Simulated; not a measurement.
# How long does r²SCAN take for C2H13PSi3?

C2H13PSi3 (SMILES [SiH3]CC[SiH]([SiH3])P) has 19 atoms, and is taken here as neutral and with spin multiplicity 1. A run at the r²SCAN-D4/def2-SVP level (165 basis functions) finished in 3.0 s, on 4 threads of an Arm Neoverse V1. Every run below took under ten seconds.

Neighbour distances include: Si–P 2.25 Å, Si–Si 2.33 Å, Si–C 1.90 to 1.92 Å, C–C 1.53 Å. Single points, computed with an electronic-structure code. Each run used 4 threads of an Arm Neoverse V1.
- r²SCAN-D4 (def2-SVP, 165 functions; no search from other starts): 3.0 s; energy −1293.26079 hartree
- HF (STO-3G, 59 functions): 0.28 s; energy −1276.15455 hartree

No ratio is drawn from the two times, since the runs differ in settings.

The r²SCAN-D4/def2-SVP run was launched with `dft run input.yaml --threads 4 --pin off --max-ram 7830MiB --events-out events.jsonl --progress --plain --runs-dir runs`.

Each time is the wall time of a single run on a shared host, where other jobs can slow it. The times of the program are those of a development build of December 2026. Unless noted, its times include a search for a lower state from other starts. The results hold for the settings shown, and need not be converged.
